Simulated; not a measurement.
The cost of calculations on YRh2In

The system is a crystal of composition YRh2In. A relaxation of cell and atoms at the r²SCAN level (4 atoms, 12×12×12 k mesh) finished in 99 s, on 1 thread of an Arm Neoverse V1.

Starting cell: 4 atoms, space group Fm-3m, edges of 4.671 Å, angles of 60°, 18.01 Å³ per atom. Relaxations of cell and atoms, run with an electronic-structure code. Settings: a 12×12×12 k mesh; no spin polarisation.

Method  Basis        Relaxed volume (Å³/atom)  Gap (eV)  Wall time  Hardware
PBE     PAW, 420 eV  18.37                     none      49 s       1 thread, Arm Neoverse V2
r²SCAN  PAW, 500 eV  17.96                     none      99 s       1 thread, Arm Neoverse V1

No cost ratio is given, since the runs differ in hardware and settings.

The r²SCAN run was launched with:
    dft run input.yaml --threads 1 --pin off --max-ram 2560MiB --backend cpu --events-out ev --progress --plain --runs-dir out

Times are wall-clock times, each measured once on a host shared with other jobs, which makes it rough. The program was a development build of December 2026, and later builds may differ in speed. Results belong to these settings; their convergence is not shown here.
